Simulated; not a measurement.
# How long does G₀W₀@PBE take for SrCaSe2?

The system is a crystal of composition SrCaSe2. A run at the G₀W₀@PBE level (4 atoms, 4×4×4 k mesh) finished in 18 min, on 2 threads of an Intel Xeon at 2.5 GHz (Skylake/Cascade Lake).

Cell: 4 atoms, space group R-3m, edges of 7.480 Å, angles of 33.5°, 28.45 Å³ per atom. Single points, computed with an electronic-structure code. Settings: no spin polarisation.
- PBE (plane waves to 420 eV with PAW; 6×6×6 mesh; also forces and stress): 3.1 s on 4 threads of an Arm Neoverse N1; gap 2.12 eV, pressure 0.5 GPa, largest force 0.001 eV/Å
- r²SCAN (plane waves to 500 eV with PAW; 6×6×6 mesh; also forces and stress): 8.7 s on 2 threads of an Arm Neoverse V2; gap 2.57 eV, pressure 0.0 GPa, largest force 0.003 eV/Å
- HSE06 (plane waves to 420 eV with PAW; 4×4×4 mesh; also forces, stress and fields on a grid): 44 s on 4 threads of an Arm Neoverse N1; gap 3.02 eV, pressure 0.1 GPa, largest force 0.024 eV/Å
- G₀W₀@PBE (plane waves to 420 eV with PAW; 4×4×4 mesh; 428 empty bands; screening to 140 eV; contour deformation): 18 min on 2 threads of an Intel Xeon at 2.5 GHz (Skylake/Cascade Lake); gap 3.59 eV

No ratio to PBE is drawn for r²SCAN, HSE06 or G₀W₀@PBE, since the runs differ in hardware or settings. The 3.59 eV of G₀W₀@PBE is a quasiparticle gap; its starting point has 2.12 eV.

The G₀W₀@PBE run was launched with `dft run input.yaml --threads 2 --pin off --max-ram 3686MiB --backend cpu --events-out ev --progress --plain --runs-dir out`.

Each time is the wall time of a single run on a host shared with other jobs, which makes it rough. The times of the program are those of a development build of December 2026. Gaps are read on the k mesh, which can miss the band edges. Results belong to these settings; their convergence is not shown here.
